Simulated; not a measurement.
# What HF and B3LYP cost for C4H10S

C4H10S (SMILES CCCSC) has 15 atoms, and is taken here as neutral and with spin multiplicity 3, which need not be its ground state. A run at the B3LYP/6-31G* level (99 basis functions) took 16 s, on 1 thread of an Intel Xeon 6975P-C (Granite Rapids).

Neighbour distances: C–S 1.80 to 1.81 Å, C–C 1.52 Å, C–H 1.09 to 1.10 Å. Single points, run with an electronic-structure code. Settings: unrestricted. Each one ran with 1 thread of an Intel Xeon 6975P-C (Granite Rapids).

| Method | Basis | Energy (hartree) | Wall time |
| --- | --- | --- | --- |
| HF | 3-21G (69 functions) | −551.75401 | 3.6 s |
| B3LYP | 6-31G* (99 functions) | −556.43969 | 16 s |

No ratio is drawn from the two times, since the runs differ in settings.

The B3LYP/6-31G* run was launched with `dft run in.yaml --threads 1 --pin off --max-ram 3480MiB --events-out events.jsonl --progress --plain --runs-dir runs`.

Times are wall-clock times, each measured once on a shared host, where other jobs can slow it. The times of the program are those of a development build of December 2026. Unless noted, its times include a search for a lower state from other starts. Results belong to these settings; their convergence is not shown here.
